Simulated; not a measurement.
# TiZn7Ga15O32 at 2 levels of theory: results, times and hardware

The system is a supercell of composition TiZn7Ga15O32 with a charge of −1 per cell. A run at the HSE06 level (55 atoms, 1×1×1 shifted k mesh) needed 20 s, on one NVIDIA H100 GPU and 4 threads of an AMD EPYC 7R13 (Zen 3). Every run below took under a minute.

Cell: 55 atoms, edges of 8.340 Å, angles of 90°, 10.55 Å³ per atom. Single point with forces, populations and analysis of states, run with an electronic-structure code. Settings: plane waves to 420 eV with PAW; a 1×1×1 shifted k mesh; no spin polarisation; symmetry off. HSE06 took 20 s on one NVIDIA H100 GPU and 4 threads of an AMD EPYC 7R13 (Zen 3). Result: gap 4.77 eV, largest force 0.295 eV/Å.

Starting cell: 55 atoms, edges of 8.340 Å, angles of 90°, 10.55 Å³ per atom. Its atoms' positions may differ from those above. Relaxation of the atoms, computed with an electronic-structure code. Further output: populations. Settings: plane waves to 420 eV with PAW; a 1×1×1 shifted k mesh; no spin polarisation; symmetry off. PBEsol took 9.6 s on one NVIDIA H100 GPU and 4 threads of an AMD EPYC 7R13 (Zen 3). Result: gap 2.91 eV.

The HSE06 run was launched with `dft run in.yaml --threads 4 --pin off --max-ram 42750MiB --runs-dir r --events-out ev --progress --plain --backend cuda --devices 0, --max-vram 37GiB`.

Times are wall-clock times, each measured once on a shared host, where other jobs can slow it. Other jobs may have used the GPU too. The times of the program are those of a development build of December 2026. Gaps lie between the cell's highest filled and lowest empty level on the k mesh. The 1×1×1 mesh is coarse, and a denser one would cost more. The results hold for the settings shown, and need not be converged.
